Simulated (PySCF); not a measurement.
The cost of calculations on C6H10N2Si

C6H10N2Si (SMILES C=CCc1cncn1[SiH3]) has 19 atoms, and is taken here as neutral and with spin multiplicity 1. An NMR calculation at the PBE0/pcSseg-1 level (210 basis functions) needed 47 s in PySCF, on 1 thread of an Arm Neoverse V1. Every run below took under a minute.

Neighbour distances include: Si–N 1.78 Å, C–N 1.30 to 1.39 Å, C–C 1.33 to 1.50 Å, Si–H 1.49 Å. NMR calculations, computed with PySCF 2.14.0 (with in-house routines). Settings: pcSseg-1 (210 functions); density fitting. Each run used 1 thread of an Arm Neoverse V1.

Method  Mean C shielding (ppm)  Mean H shielding (ppm)  HOMO–LUMO gap (eV)  Wall time  Notes
KT3     70.7                    26.14                   4.33                59 s
PBE0    63.0                    25.94                   6.29                47 s       also field gradients

No cost ratio is given, since the runs differ in settings.

Times are wall-clock times, each measured once on a host shared with other jobs, which makes it rough. Results belong to these settings; their convergence is not shown here.
